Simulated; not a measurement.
# C3H5Si: results and run times by method

C3H5Si has 9 atoms, and is taken here with a charge of +1 and with spin multiplicity 1. A run at the CCSD(T)/def2-TZVPP level (205 basis functions) took 63 s, on 2 threads of an Arm Neoverse V2. Every run below took under five minutes.

Neighbour distances include: Si–C 1.76 Å, C–C 1.26 to 1.32 Å, Si–H 1.50 Å, C–H 1.09 Å. No bond of normal length joins C3H3Si and H2, which come within 2.91 Å. Single points, computed with an electronic-structure code. Settings: def2-TZVPP (205 functions). Each one ran with 2 threads of an Arm Neoverse V2.
- PBE-D4: 2.0 s; energy −406.10872 hartree
- r²SCAN-D4: 4.2 s; energy −406.30624 hartree
- B3LYP-D4: 2.5 s; energy −406.44707 hartree
- PBE0-D4: 2.7 s; energy −406.13103 hartree, HOMO–LUMO gap 3.42 eV
- ωB97M-V: 8.5 s; energy −406.31890 hartree
- CCSD(T) (8 frozen orbitals): 63 s; energy −405.68963 hartree, correlation energy −0.63726 hartree

On like hardware and at like settings, r²SCAN-D4 took about 2.1 times as long as PBE-D4, ωB97M-V about 4.3 times and CCSD(T) about 31 times.

The CCSD(T) run was launched with `dft run in.yaml --threads 2 --pin off --events-out ev --progress --plain --max-ram 4352MiB`.

Each time is the wall time of a single run on a shared host, where other jobs can slow it. The times of the program are those of a development build of December 2026. Unless noted, its times include a search for a lower state from other starts. Results belong to these settings; their convergence is not shown here.
